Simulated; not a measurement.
SiNH5Br at 11 levels of theory: results, times and hardware

SiNH5Br (SMILES N[SiH3].[Br-]) has 8 atoms, and is taken here with a charge of −1 and with spin multiplicity 1. A run at the CCSD(T)/def2-TZVPPD level (227 basis functions) finished in 70 s, on 4 threads of an Intel Xeon Platinum 8259CL (Cascade Lake). Every run below took under five minutes.

Neighbour distances: Si–N 1.70 Å, Si–H 1.49 to 1.50 Å, N–H 1.01 to 1.03 Å. No bond of normal length joins Br and SiNH5, which come within 2.36 Å. Single points, run with an electronic-structure code. Hardware for each run: 4 threads of an Intel Xeon Platinum 8259CL (Cascade Lake).

Method     Basis                        Energy (hartree)  Correlation energy (hartree)  Wall time  Notes
PBE-D4     def2-TZVPPD (227 functions)  −2920.94677       –                             2.2 s
revPBE-D4  def2-TZVPPD (227 functions)  −2921.26972       –                             1.8 s
B97M-V     def2-TZVPPD (227 functions)  −2921.01115       –                             6.0 s
r²SCAN-D4  def2-TZVPPD (227 functions)  −2921.48322       –                             3.6 s
HF         STO-3G (37 functions)        −2886.79954       –                             0.15 s
B3LYP-D4   def2-TZVPPD (227 functions)  −2921.62831       –                             2.6 s
HSE06-D4   def2-TZVPPD (227 functions)  −2921.06590       –                             2.8 s
ωB97M-V    def2-TZVPPD (227 functions)  −2921.35823       –                             8.0 s
B2PLYP     def2-TZVPPD (227 functions)  −2921.00864       –                             5.5 s      15 frozen orbitals
MP2        def2-QZVPPD (402 functions)  −2919.89963       −0.99016                      18 s       15 frozen orbitals
CCSD(T)    def2-TZVPPD (227 functions)  −2919.55421       −0.70517                      70 s       15 frozen orbitals

At the same numerical settings on the same kind of machine, ωB97M-V/def2-TZVPPD took about 3.6 times as long as PBE-D4/def2-TZVPPD, B2PLYP/def2-TZVPPD about 2.5 times and CCSD(T)/def2-TZVPPD about 31 times. No ratio to PBE-D4/def2-TZVPPD is drawn for MP2/def2-QZVPPD, since the runs differ in settings.

The CCSD(T)/def2-TZVPPD run was launched with:
    dft run in.yaml --threads 4 --pin off --events-out ev --progress --plain --max-ram 9574MiB

Times are wall-clock times, each measured once on a shared host, where other jobs can slow it. The program was a development build of December 2026, and later builds may differ in speed. Unless noted, its times include a search for a lower state from other starts. Results belong to these settings; their convergence is not shown here.
